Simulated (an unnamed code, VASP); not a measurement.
Ta3N3: PBEsol and r²SCAN

The system is a slab of composition Ta3N3. A relaxation of the atoms at the r²SCAN level (6 atoms, 11×11×1 k mesh) took 35 min in VASP, with 1 MPI rank on an Intel Xeon (Emerald Rapids).

Starting cell: 6 atoms, edges of 3.109, 3.109 and 20.396 Å, angles of 90°. Relaxation of the atoms, computed with VASP 6.6.1. Settings: plane waves to 520 eV with PAW (N, Ta_pv); an 11×11×1 k mesh; no spin polarisation. r²SCAN took 35 min with 1 MPI rank on an Intel Xeon (Emerald Rapids). Result: no gap.

The time of r²SCAN includes a first step with PBE, which took 84 s.

Another structure of this composition, at the start: 6 atoms, edges of 2.866, 5.068 and 16.926 Å, angles of 90°. Relaxation of the atoms, computed with the unnamed code. Further output: fields on a grid. Settings: plane waves to 420 eV with PAW (an earlier set); a 14×8×1 k mesh; no spin polarisation. Result: no gap.

Each step of the r²SCAN run was launched with:
    mpirun -np 1 vasp_std > vasp.out

Times are wall-clock times, each measured once on a shared host, where other jobs can slow it. The unnamed code was a development build of December 2026. Results belong to these settings; their convergence is not shown here.
